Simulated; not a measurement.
# CH4BClSi at 11 levels of theory: results, times and hardware

CH4BClSi (SMILES ClB1C[SiH2]1) has 8 atoms, and is taken here as neutral and with spin multiplicity 1. A run at the CCSD(T)/def2-TZVPP level (202 basis functions) finished in 48 s, on 2 threads of an Arm Neoverse V2.

Neighbour distances include: B–Cl 1.73 Å, Si–C 1.96 Å, B–Si 1.93 Å, B–C 1.51 Å. Single points, run with an electronic-structure code. Each one ran with 2 threads of an Arm Neoverse V2.

| Method | Basis | Energy (hartree) | Correlation energy (hartree) | HOMO–LUMO gap (eV) | Dipole (D) | Wall time | Notes |
| --- | --- | --- | --- | --- | --- | --- | --- |
| LDA | def2-TZVPP (202 functions) | −811.76751 | – | 2.98 | – | 1.2 s |  |
| BLYP-D4 | def2-TZVPP (202 functions) | −815.04790 | – | 3.14 | – | 2.1 s |  |
| B97M-V | def2-TZVPP (202 functions) | −814.90176 | – | 3.60 | – | 8.5 s |  |
| r²SCAN-D4 | def2-TZVPP (202 functions) | −814.98047 | – | 3.51 | 1.27 | 4.8 s | also forces |
| HSE06-D4 | def2-TZVPP (202 functions) | −814.70554 | – | 4.30 | – | 2.9 s |  |
| LC-ωPBE | def2-TZVPP (202 functions) | −814.80672 | – | 9.90 | – | 2.5 s |  |
| PBE0-D4 | def2-TZVPP (202 functions) | −814.72452 | – | 5.07 | – | 2.9 s |  |
| B2PLYP | def2-TZVPP (202 functions) | −814.75893 | – | – | – | 4.9 s | 12 frozen orbitals |
| MP2 | def2-QZVPP (374 functions) | −813.97271 | −0.62093 | – | – | 16 s | 12 frozen orbitals |
| RPA@PBE | def2-TZVPP (202 functions) | −814.27864 | −0.99852 | – | – | 4.2 s | 12 frozen orbitals |
| CCSD(T) | def2-TZVPP (202 functions) | −813.97929 | −0.65173 | – | – | 48 s | 12 frozen orbitals |

At the same numerical settings on the same kind of machine, B2PLYP/def2-TZVPP took about 4.1 times as long as LDA/def2-TZVPP, RPA@PBE/def2-TZVPP about 3.5 times and CCSD(T)/def2-TZVPP about 40 times. No ratio to LDA/def2-TZVPP is drawn for r²SCAN-D4/def2-TZVPP or MP2/def2-QZVPP, since the runs differ in settings.

The CCSD(T)/def2-TZVPP run was launched with `dft run in.yaml --threads 2 --pin off --events-out ev --progress --plain --max-ram 4352MiB`.

Each time is the wall time of a single run on a host shared with other jobs, which makes it rough. The times of the program are those of a development build of December 2026. Unless noted, its times include a search for a lower state from other starts. The results hold for the settings shown, and need not be converged.
